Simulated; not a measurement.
# Timings for B3H: PBE, CCSDT(Q) and more

B3H has 4 atoms, and is taken here as neutral and with spin multiplicity 3, which need not be its ground state. A run at the CCSDT(Q)/cc-pVTZ level (104 basis functions) took 56 s, on one NVIDIA H100 GPU and 2 threads of an AMD EPYC 7R13 (Zen 3).

Neighbour distances: B–B 1.55 to 1.85 Å, B–H 1.18 Å. Single points, run with an electronic-structure code.

| Method | Basis | Energy (hartree) | Correlation energy (hartree) | Wall time | Hardware | Notes |
| --- | --- | --- | --- | --- | --- | --- |
| PBE | cc-pVTZ (104 functions) | −74.79873 | – | 5.5 s | 1 × NVIDIA H100 + 2 threads, AMD EPYC 7R13 (Zen 3) | unrestricted |
| r²SCAN | cc-pVTZ (104 functions) | −74.87491 | – | 8.0 s | 1 × NVIDIA H100 + 2 threads, AMD EPYC 7R13 (Zen 3) | unrestricted |
| HF | cc-pVTZ (104 functions) | −74.43009 | – | 4.9 s | 1 thread, AMD EPYC 7R13 (Zen 3) | unrestricted |
| B3LYP | cc-pVTZ (104 functions) | −74.93278 | – | 5.5 s | 1 × NVIDIA H100 + 2 threads, AMD EPYC 7R13 (Zen 3) | unrestricted |
| PBE0 | cc-pVTZ (104 functions) | −74.81224 | – | 3.7 s | 1 × NVIDIA H100 + 2 threads, AMD EPYC 7R13 (Zen 3) | unrestricted |
| ωB97M-V | cc-pVTZ (104 functions) | −74.88147 | – | 6.0 s | 1 × NVIDIA H100 + 2 threads, AMD EPYC 7R13 (Zen 3) | unrestricted |
| B2PLYP | cc-pVTZ (104 functions) | −74.84123 | – | 5.5 s | 1 × NVIDIA H100 + 2 threads, AMD EPYC 7R13 (Zen 3) | 3 frozen orbitals; unrestricted |
| MP2 | cc-pVDZ (47 functions) | −74.59541 | −0.18069 | 0.99 s | 1 thread, Arm Neoverse V2 | 3 frozen orbitals; unrestricted |
| RPA@PBE | cc-pVTZ (104 functions) | −74.86840 | −0.46508 | 11 s | 1 × NVIDIA H100 + 2 threads, AMD EPYC 7R13 (Zen 3) | 3 frozen orbitals; unrestricted |
| SC-NEVPT2(10,10) | cc-pVDZ (47 functions) | −74.61467 | – | 24 s | 1 thread, Arm Neoverse V2 | frozen core; restricted open-shell |
| CCSD(T) | cc-pVTZ (104 functions) | −74.71099 | −0.28220 | 11 s | 1 × NVIDIA H100 + 2 threads, AMD EPYC 7R13 (Zen 3) | 3 frozen orbitals; unrestricted |
| CCSD(T) | def2-QZVPP (201 functions) | −74.72743 | −0.29394 | 90 s | 4 threads, Arm Neoverse V2 | 3 frozen orbitals; unrestricted |
| CCSDT | 6-31G (29 functions) | −74.55147 | −0.18549 | 32 s | 1 thread, Arm Neoverse V2 | 3 frozen orbitals; restricted open-shell; also forces |
| CCSDT(Q) | cc-pVTZ (104 functions) | −74.71512 | −0.28632 | 56 s | 1 × NVIDIA H100 + 2 threads, AMD EPYC 7R13 (Zen 3) | 3 frozen orbitals; unrestricted |

No ratio to PBE/cc-pVTZ is drawn for the higher levels, because of different hardware or settings or searches for a lower state. Some correlated runs don't start from the lowest Hartree–Fock determinant. ⟨S²⟩ of the unrestricted determinant reaches 2.40, against 2.00 for a pure spin state. CCSDT(Q)/cc-pVTZ lies 4.13 millihartree below CCSD(T)/cc-pVTZ. The T1 diagnostic reaches 0.081, so coupled cluster is less dependable here than usual.

The CCSDT(Q)/cc-pVTZ run was launched with `dft run in.yaml --threads 2 --pin off --events-out ev --progress --plain --max-ram 24576MiB --backend cuda --devices 0, --max-vram 18GiB`.

Each time is the wall time of a single run on a shared host, where other jobs can slow it. Other jobs may have used the GPU too. The program was a development build of December 2026, and later builds may differ in speed. Unless noted, its times include a search for a lower state from other starts. The results hold for the settings shown, and need not be converged.
